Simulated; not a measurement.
Timings for C3H6Sn: PBE, CCSD(T) and more

C3H6Sn has 10 atoms, and is taken here as neutral and with spin multiplicity 1. A run at the CCSD(T)/def2-TZVPP level (227 basis functions) needed 2.1 min, on 4 threads of an Arm Neoverse V1. Every run below took under five minutes.

Neighbour distances: Sn–C 2.57 Å, C–C 1.30 to 1.32 Å, Sn–H 1.77 Å, C–H 1.08 to 1.09 Å. Single points, computed with an electronic-structure code. Settings: core potential. Hardware for each run: 4 threads of an Arm Neoverse V1.

Method     Basis                       Energy (hartree)  Correlation energy (hartree)  HOMO–LUMO gap (eV)  Dipole (D)  Wall time  Notes
PBE-D4     def2-TZVPP (227 functions)  −332.01820        –                             2.78                2.30        2.4 s      also forces
r²SCAN-D4  def2-TZVPP (227 functions)  −332.18354        –                             3.13                2.48        4.4 s      also forces
B3LYP-D4   def2-TZVPP (227 functions)  −332.27426        –                             4.12                2.44        3.9 s      also forces
PBE0-D4    def2-TZVPP (227 functions)  −332.03602        –                             4.45                –           2.5 s
ωB97X-V    def2-TZVPP (227 functions)  −332.11354        –                             8.47                –           7.0 s
B2PLYP     def2-TZVPP (227 functions)  −331.85286        –                             –                   –           4.9 s      7 frozen orbitals
MP2        def2-QZVPP (433 functions)  −331.45141        −1.05697                      –                   –           18 s       7 frozen orbitals
CCSD(T)    def2-TZVPP (227 functions)  −331.26442        −0.87663                      –                   –           2.1 min    7 frozen orbitals

At the same numerical settings on the same kind of machine, r²SCAN-D4/def2-TZVPP took about 1.9 times as long as PBE-D4/def2-TZVPP, and B3LYP-D4/def2-TZVPP about 1.6 times. No ratio to PBE-D4/def2-TZVPP is drawn for the other higher levels, since the runs differ in settings.

The CCSD(T)/def2-TZVPP run was launched with:
    dft run in.yaml --threads 4 --pin off --events-out ev --progress --plain --max-ram 10444MiB

Each time is the wall time of a single run on a host shared with other jobs, which makes it rough. The program was a development build of December 2026, and later builds may differ in speed. Unless noted, its times include a search for a lower state from other starts. The results hold for the settings shown, and need not be converged.
